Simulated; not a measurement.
# The cost of calculations on C2H5AlSn

C2H5AlSn has 9 atoms, and is taken here as neutral and with spin multiplicity 1. A run at the r²SCAN-D4/def2-SVP level (97 basis functions) took 4.2 s, on 2 threads of an Intel Xeon at 2.5 GHz (Skylake/Cascade Lake).

Neighbour distances include: Al–Sn 2.84 Å, Sn–C 2.23 Å, Al–C 1.99 Å, C–C 1.36 Å. Single points, computed with an electronic-structure code. Each run used 2 threads of an Intel Xeon at 2.5 GHz (Skylake/Cascade Lake).
- r²SCAN-D4 (def2-SVP, 97 functions; no search from other starts; core potential): 4.2 s; energy −535.75224 hartree, HOMO–LUMO gap 2.59 eV
- HF (STO-3G, 51 functions): 1.7 s; energy −6279.90899 hartree

No ratio is drawn from the two times, since the runs differ in settings.

The r²SCAN-D4/def2-SVP run was launched with `dft run input.yaml --threads 2 --pin off --max-ram 4350MiB --events-out events.jsonl --progress --plain --runs-dir runs`.

Times are wall-clock times, each measured once on a shared host, where other jobs can slow it. The times of the program are those of a development build of December 2026. Unless noted, its times include a search for a lower state from other starts. The results hold for the settings shown, and need not be converged.
